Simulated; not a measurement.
BH3O3 at 11 levels of theory: results, times and hardware

BH3O3 has 7 atoms, and is taken here as neutral and with spin multiplicity 1. A run at the CCSD(T)/cc-pVTZ-DK level (162 basis functions) finished in 34 s, on 2 threads of an Arm Neoverse V2. Every run below took under a minute.

Neighbour distances: O–O 1.40 Å, B–O 1.31 to 1.58 Å, O–H 0.98 to 0.99 Å, B–H 1.19 Å. Single points, run with an electronic-structure code. Settings: no search from other starts. Each one ran with 2 threads of an Arm Neoverse V2.

Method      Basis                       Energy (hartree)  Correlation energy (hartree)  HOMO–LUMO gap (eV)  Dipole (D)  Wall time  Notes
PBE-D4      def2-TZVP (142 functions)   −252.03520        –                             1.33                8.77        1.4 s      started from an earlier run; also forces
revPBE-D4   def2-TZVP (142 functions)   −252.23864        –                             1.31                –           1.1 s      started from an earlier run
r²SCAN-D4   def2-TZVP (142 functions)   −252.17183        –                             2.16                –           2.0 s      started from an earlier run
HF          def2-TZVP (142 functions)   −250.97523        –                             10.26               –           0.55 s     started from an earlier run
LC-ωPBE     def2-TZVP (142 functions)   −252.13783        –                             8.34                –           1.4 s      started from an earlier run
PBE0-D4     def2-TZVP (142 functions)   −252.02161        –                             3.62                –           1.3 s      started from an earlier run
r²SCANh-D4  def2-TZVP (142 functions)   −252.15253        –                             3.02                –           2.2 s      started from an earlier run
B2PLYP      def2-TZVP (142 functions)   −252.12552        –                             –                   –           2.2 s      4 frozen orbitals; started from an earlier run
MP2         def2-TZVP (142 functions)   −251.78642        −0.81119                      –                   –           0.95 s     4 frozen orbitals; started from an earlier run
RPA@PBE     def2-TZVP (142 functions)   −252.18582        −1.28050                      –                   –           2.4 s      4 frozen orbitals; started from an earlier run
CCSD(T)     cc-pVTZ-DK (162 functions)  −251.99825        −0.87150                      –                   –           34 s       4 frozen orbitals

No ratio to PBE-D4/def2-TZVP is drawn for the higher levels, since the runs differ in settings.

The CCSD(T)/cc-pVTZ-DK run was launched with:
    dft run in.yaml --threads 2 --pin off --events-out ev --progress --plain --max-ram 4352MiB

Times are wall-clock times, each measured once on a shared host, where other jobs can slow it. The program was a development build of December 2026, and later builds may differ in speed. The results hold for the settings shown, and need not be converged.
